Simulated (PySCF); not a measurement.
# How long does PBE0 take for C7H6ClO2?

C7H6ClO2 (SMILES [O-]C(O)c1ccc(Cl)cc1) has 16 atoms, and is taken here with a charge of −1 and with spin multiplicity 1. An NMR calculation at the PBE0/pcSseg-1 level (207 basis functions) needed 33 s in PySCF, on 1 thread of an Intel Xeon Platinum 8488C (Sapphire Rapids). Every run below took under a minute.

Neighbour distances include: C–Cl 1.76 Å, C–O 1.30 to 1.48 Å, C–C 1.39 to 1.55 Å, O–H 0.97 Å. NMR calculation, run with PySCF 2.14.0 (with in-house routines). Settings: pcSseg-1 (207 functions); density fitting. PBE0 took 33 s on 1 thread of an Intel Xeon Platinum 8488C (Sapphire Rapids). Result: mean C shielding 51.1 ppm, mean H shielding 25.35 ppm, HOMO–LUMO gap 4.00 eV.

The geometry is the same as above. Single point, run with PySCF 2.14.0 (with in-house routines). Settings: ma-def2-SVP (214 functions); density fitting. ωB97X-D3(BJ) took 19 s on 1 thread of an Intel Xeon Platinum 8488C (Sapphire Rapids). Result: energy −880.76650 hartree, HOMO–LUMO gap 8.20 eV.

Times are wall-clock times, each measured once on a shared host, where other jobs can slow it. Results belong to these settings; their convergence is not shown here.
